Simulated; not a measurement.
# Timings for TaN2H4OCl: HF and HSE06

TaN2H4OCl (SMILES [NH]=[Ta]([NH2])([OH])[Cl]) has 9 atoms, and is taken here as neutral and with spin multiplicity 3, which need not be its ground state. A run at the HSE06/def2-TZVP level (194 basis functions) finished in 24 s, on 4 threads of an Intel Xeon Platinum 8488C (Sapphire Rapids). Every run below took under a minute.

Neighbour distances include: Ta–Cl 2.33 Å, Ta–O 1.90 Å, Ta–N 1.76 to 1.97 Å, O–H 0.96 Å. Single point with forces, run with an electronic-structure code. Settings: def2-mTZVPP (155 functions); unrestricted; core potential. HF took 56 s on 4 threads of an Intel Xeon Platinum 8488C (Sapphire Rapids). Result: energy −702.09824 hartree, dipole 4.66 D.

Another geometry was used too. Neighbour distances include: Ta–Cl 2.24 Å, Ta–O 1.83 Å, Ta–N 1.69 to 1.89 Å, O–H 0.92 Å. The geometry need not be a minimum. Single point with forces, computed with an electronic-structure code. Settings: def2-TZVP (194 functions); unrestricted; core potential. HSE06 took 24 s on 4 threads of an Intel Xeon Platinum 8488C (Sapphire Rapids). Result: energy −704.03918 hartree, dipole 4.14 D.

The HSE06/def2-TZVP run was launched with `dft run in.yaml --threads 4 --pin off --events-out ev --progress --plain --max-ram 10444MiB`.

Times are wall-clock times, each measured once on a host shared with other jobs, which makes it rough. The program was a development build of December 2026, and later builds may differ in speed. Unless noted, its times include a search for a lower state from other starts. The results hold for the settings shown, and need not be converged.
